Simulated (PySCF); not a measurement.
# C8H7F at 3 levels of theory: results, times and hardware

C8H7F (SMILES FC12C3C4C5C3C1C5C42) has 16 atoms, and is taken here as neutral and with spin multiplicity 1. An NMR calculation at the PBE0/pcSseg-1 level (188 basis functions) needed 29 s in PySCF, on 1 thread of an Arm Neoverse V2. Every run below took under a minute.

Neighbour distances: C–F 1.36 Å, C–C 1.54 to 1.55 Å, C–H 1.08 Å. NMR calculations with field gradients, computed with PySCF 2.14.0 (with in-house routines). Settings: pcSseg-1 (188 functions); density fitting. Each one ran with 1 thread of an Arm Neoverse V2.
- KT2: 34 s; mean C shielding 126.4 ppm, mean H shielding 27.39 ppm, HOMO–LUMO gap 6.46 eV
- CAM-B3LYP (continuum solvent, dimethylsulfoxide): 31 s; mean C shielding 132.1 ppm, mean H shielding 27.85 ppm, HOMO–LUMO gap 11.29 eV
- PBE0 (also fields on a grid): 29 s; mean C shielding 133.5 ppm, mean H shielding 27.81 ppm, HOMO–LUMO gap 8.83 eV

No ratio to KT2 is drawn for CAM-B3LYP or PBE0, since the runs differ in settings.

Times are wall-clock times, each measured once on a host shared with other jobs, which makes it rough. The results hold for the settings shown, and need not be converged.
